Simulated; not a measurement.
# The cost of calculations on SiN2H3F

SiN2H3F (SMILES N=[Si](N)F) has 7 atoms, and is taken here as neutral and with spin multiplicity 3, which need not be its ground state. A run at the PBE0/def2-TZVPD level (184 basis functions) finished in 27 s, on 1 thread of an Intel Xeon Platinum 8259CL (Cascade Lake). Every run below took under a minute.

Neighbour distances: Si–F 1.62 Å, Si–N 1.58 to 1.68 Å, N–H 1.01 Å. Single point, run with an electronic-structure code. Settings: def2-TZVPD (184 functions); unrestricted. PBE0 took 27 s on 1 thread of an Intel Xeon Platinum 8259CL (Cascade Lake). Result: energy −500.32856 hartree.

Another geometry was used too. Neighbour distances: Si–F 1.61 Å, Si–N 1.61 to 1.69 Å, N–H 1.00 to 1.01 Å. Single point, computed with an electronic-structure code. Settings: def2-SVP (75 functions); unrestricted; no search from other starts. r²SCAN-D4 took 4.2 s on 1 thread of an Intel Xeon Platinum 8259CL (Cascade Lake). Result: energy −500.16124 hartree.

The PBE0/def2-TZVPD run was launched with `dft run input.yaml --threads 1 --pin off --max-ram 2610MiB --events-out events.jsonl --progress --plain --runs-dir runs`.

Each time is the wall time of a single run on a shared host, where other jobs can slow it. The program was a development build of December 2026, and later builds may differ in speed. Unless noted, its times include a search for a lower state from other starts. Results belong to these settings; their convergence is not shown here.
